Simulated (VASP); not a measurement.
# The cost of calculations on PaRh3

The system is a crystal of composition PaRh3. A run at the r²SCAN level (4 atoms, 5×5×5 k mesh) finished in 4.1 min in VASP, with 1 MPI rank on an AMD EPYC 7R13 (Zen 3). Every run below took under five minutes.

Cell: 4 atoms, space group Pm-3m, edges of 4.037 Å, angles of 90°, 16.45 Å³ per atom. Single points, run with VASP 6.6.1. Settings: no spin polarisation.

| Method | Basis | k mesh | Gap (eV) | Pressure (GPa) | Wall time | Hardware |
| --- | --- | --- | --- | --- | --- | --- |
| PBE | PAW (Pa, Rh_pv), 520 eV | 7×7×7 | none | 2.4 | 2.3 min | 1 MPI rank, Intel Xeon Platinum 8175M (Skylake) |
| PBEsol | PAW (Pa, Rh_pv), 500 eV | 12×12×12 | none | −6.0 | 2.9 min | 1 MPI rank, Intel Xeon (Emerald Rapids) |
| r²SCAN | PAW (Pa, Rh_pv), 800 eV | 5×5×5 | none | −0.7 | 4.1 min | 1 MPI rank, AMD EPYC 7R13 (Zen 3) |

No ratio to PBE is drawn for r²SCAN, since the runs differ in hardware and settings. The time of r²SCAN includes a first step with PBE, which took 74 s.

Each step of the r²SCAN run was launched with `mpirun -np 1 vasp_std > vasp.out`.

Each time is the wall time of a single run on a host shared with other jobs, which makes it rough. Results belong to these settings; their convergence is not shown here.
